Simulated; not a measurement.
# The cost of calculations on SnSi2NH3

SnSi2NH3 has 7 atoms, and is taken here as neutral and with spin multiplicity 1. A run at the CCSD(T)/def2-SVP level (91 basis functions) finished in 7.2 s, on 1 thread of an Intel Xeon 6975P-C (Granite Rapids).

Neighbour distances: Sn–Si 2.69 Å, Si–N 1.63 to 1.76 Å, Sn–H 1.81 Å, Si–H 1.50 Å. Single points, computed with an electronic-structure code. Settings: core potential. Each one ran with 1 thread of an Intel Xeon 6975P-C (Granite Rapids).
- PBE0 (def2-TZVPD, 206 functions; also forces): 8.1 s; energy −849.57330 hartree, HOMO–LUMO gap 4.06 eV, dipole 1.04 D
- MP2 (def2-TZVPP, 207 functions; 15 frozen orbitals): 8.7 s; energy −848.18411 hartree, correlation energy −0.74780 hartree
- CCSD(T) (def2-SVP, 91 functions; 15 frozen orbitals): 7.2 s; energy −847.66643 hartree, correlation energy −0.50951 hartree

No ratio to PBE0/def2-TZVPD is drawn for MP2/def2-TZVPP or CCSD(T)/def2-SVP, since the runs differ in settings.

The CCSD(T)/def2-SVP run was launched with `dft run input.yaml --threads 1 --pin off --max-ram 2610MiB --events-out events.jsonl --progress --plain --runs-dir runs`.

Times are wall-clock times, each measured once on a shared host, where other jobs can slow it. The program was a development build of December 2026, and later builds may differ in speed. Unless noted, its times include a search for a lower state from other starts. The results hold for the settings shown, and need not be converged.
